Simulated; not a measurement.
# What PBEsol and r²SCAN cost for CuS2

The system is a crystal of composition CuS2. A relaxation of cell and atoms at the r²SCAN level (3 atoms, 10×10×8 k mesh) took 60 s, on 2 threads of an Intel Xeon 6975P-C (Granite Rapids).

Starting cell: 3 atoms, space group C2/m, edges of 3.541, 3.541 and 4.714 Å, angles of 102°, 102° and 79.8°, 18.66 Å³ per atom. Relaxation of cell and atoms, computed with an electronic-structure code. Settings: plane waves to 500 eV with PAW; a 10×10×8 k mesh; no spin polarisation. r²SCAN took 60 s on 2 threads of an Intel Xeon 6975P-C (Granite Rapids). Result: relaxed volume 18.76 Å³/atom, no gap.

Starting cell: 3 atoms, space group P-3m1, edges of 3.670, 3.670 and 4.490 Å, angles of 90°, 90° and 60°, 17.46 Å³ per atom. Relaxation of cell and atoms, run with an electronic-structure code. Settings: plane waves to 420 eV with PAW; a 6×6×4 k mesh; no spin polarisation. PBEsol took 76 s on 1 thread of an Arm Neoverse V1. Result: relaxed volume 16.69 Å³/atom, no gap.

The r²SCAN run was launched with `dft run input.yaml --threads 2 --pin off --max-ram 5120MiB --backend cpu --events-out ev --progress --plain --runs-dir out`.

Each time is the wall time of a single run on a host shared with other jobs, which makes it rough. The program was a development build of December 2026, and later builds may differ in speed. The results hold for the settings shown, and need not be converged.
